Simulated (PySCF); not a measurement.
# What BLYP and PBE0 cost for CeH18O9

CeH18O9 has 28 atoms, and is taken here with a charge of +4 and with spin multiplicity 1. A run at the PBE0 level (246 basis functions) finished in 1.8 min in PySCF, on 4 threads of an Intel Xeon 6975P-C (Granite Rapids), building on an earlier run.

Neighbour distances: Ce–O 2.42 to 2.49 Å, O–H 0.98 Å. Single points with forces, computed with PySCF 2.14.0. Settings: Ce lcecp-2-SVP with ECP46, O def2-SVP, H def2-SVP (246 functions); density fitting; started from an earlier run. Hardware for each run: 4 threads of an Intel Xeon 6975P-C (Granite Rapids).
- BLYP: 47 s; energy −724.32715 hartree, HOMO–LUMO gap 4.82 eV
- M06-L: 83 s; energy −724.45696 hartree, HOMO–LUMO gap 5.39 eV
- r²SCAN: 85 s; energy −724.20582 hartree, HOMO–LUMO gap 5.39 eV
- PBE0: 1.8 min; energy −723.79242 hartree, HOMO–LUMO gap 7.49 eV

No ratio to BLYP is drawn for M06-L, r²SCAN or PBE0, because of a start from an earlier run.

The PBE0 run was launched with `OMP_NUM_THREADS=4 python run.py`.

Times are wall-clock times, each measured once on a shared host, where other jobs can slow it. Results belong to these settings; their convergence is not shown here.
